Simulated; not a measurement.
# How long does CCSD(T) take for C2H8AlFSi?

C2H8AlFSi (SMILES C[SiH]([AlH2])CF) has 13 atoms, and is taken here as neutral and with spin multiplicity 1. A run at the CCSD(T)/def2-TZVPP level (289 basis functions) took 3.4 min, on 4 threads of an Arm Neoverse V2. Every run below took under five minutes.

Neighbour distances include: Al–Si 2.47 Å, Si–C 1.88 to 1.90 Å, C–F 1.39 Å, Si–H 1.50 Å. Single points, computed with an electronic-structure code. Each run used 4 threads of an Arm Neoverse V2.

| Method | Basis | Energy (hartree) | Correlation energy (hartree) | HOMO–LUMO gap (eV) | Dipole (D) | Wall time | Notes |
| --- | --- | --- | --- | --- | --- | --- | --- |
| BLYP-D4 | def2-TZVPP (289 functions) | −712.81869 | – | 3.33 | – | 2.2 s |  |
| revPBE-D4 | def2-TZVPP (289 functions) | −712.71387 | – | 3.39 | – | 2.2 s |  |
| B97M-V | def2-TZVPP (289 functions) | −712.69793 | – | 3.68 | – | 9.5 s |  |
| r²SCAN-D4 | def2-TZVPP (289 functions) | −712.71308 | – | 3.82 | 1.28 | 4.9 s | also forces |
| HSE06-D4 | def2-TZVPP (289 functions) | −712.41113 | – | 4.43 | – | 3.6 s |  |
| PBE0-D4 | def2-TZVPP (289 functions) | −712.43380 | – | 5.19 | – | 3.3 s |  |
| r²SCAN0-D4 | def2-TZVPP (289 functions) | −712.68581 | – | 5.48 | – | 5.0 s |  |
| PBE-QIDH | def2-TZVPP (289 functions) | −712.22747 | – | – | – | 6.0 s | 13 frozen orbitals |
| MP2 | def2-QZVPP (551 functions) | −711.64223 | −0.86410 | – | – | 26 s | 13 frozen orbitals |
| RPA@PBE | def2-TZVPP (289 functions) | −712.07578 | −1.38607 | – | – | 6.0 s | 13 frozen orbitals |
| CCSD(T) | def2-TZVPP (289 functions) | −711.64566 | −0.89157 | – | – | 3.4 min | 13 frozen orbitals |

On like hardware and at like settings, PBE-QIDH/def2-TZVPP took about 2.8 times as long as BLYP-D4/def2-TZVPP, RPA@PBE/def2-TZVPP about 2.8 times and CCSD(T)/def2-TZVPP about 93 times. No ratio to BLYP-D4/def2-TZVPP is drawn for r²SCAN-D4/def2-TZVPP or MP2/def2-QZVPP, since the runs differ in settings.

The CCSD(T)/def2-TZVPP run was launched with `dft run in.yaml --threads 4 --pin off --events-out ev --progress --plain --max-ram 10444MiB`.

Times are wall-clock times, each measured once on a shared host, where other jobs can slow it. The times of the program are those of a development build of December 2026. Unless noted, its times include a search for a lower state from other starts. The results hold for the settings shown, and need not be converged.
